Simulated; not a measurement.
# What PBE and PBE0 cost for MgAlNH3

MgAlNH3 has 6 atoms, and is taken here as neutral and with spin multiplicity 2. A geometry optimisation at the PBE0-D4/def2-TZVP level (118 basis functions) took 16 s, on 2 threads of an Arm Neoverse V1. Every run below took under a minute.

Neighbour distances at the start: Al–N 1.79 Å, Mg–N 1.96 Å, Al–H 1.60 to 1.61 Å, N–H 1.03 Å. Geometry optimisation, computed with an electronic-structure code. Settings: def2-TZVP (118 functions); unrestricted. PBE0-D4 took 16 s on 2 threads of an Arm Neoverse V1. Result: energy −498.81992 hartree, dipole 2.29 D.

Neighbour distances at the start: Al–N 1.78 Å, Mg–N 2.12 Å, Al–H 1.52 Å, N–H 1.02 Å. Geometry optimisation, computed with an electronic-structure code. Settings: def2-SVP (65 functions); unrestricted. PBE-D4 took 12 s on 2 threads of an Arm Neoverse V1. Result: energy −498.55141 hartree, dipole 2.27 D.

The PBE0-D4/def2-TZVP run was launched with `dft run in.yaml --threads 2 --pin off --events-out ev --progress --plain --max-ram 4352MiB`.

Times are wall-clock times, each measured once on a shared host, where other jobs can slow it. The program was a development build of December 2026, and later builds may differ in speed. Unless noted, its times include a search for a lower state from other starts. Results belong to these settings; their convergence is not shown here.
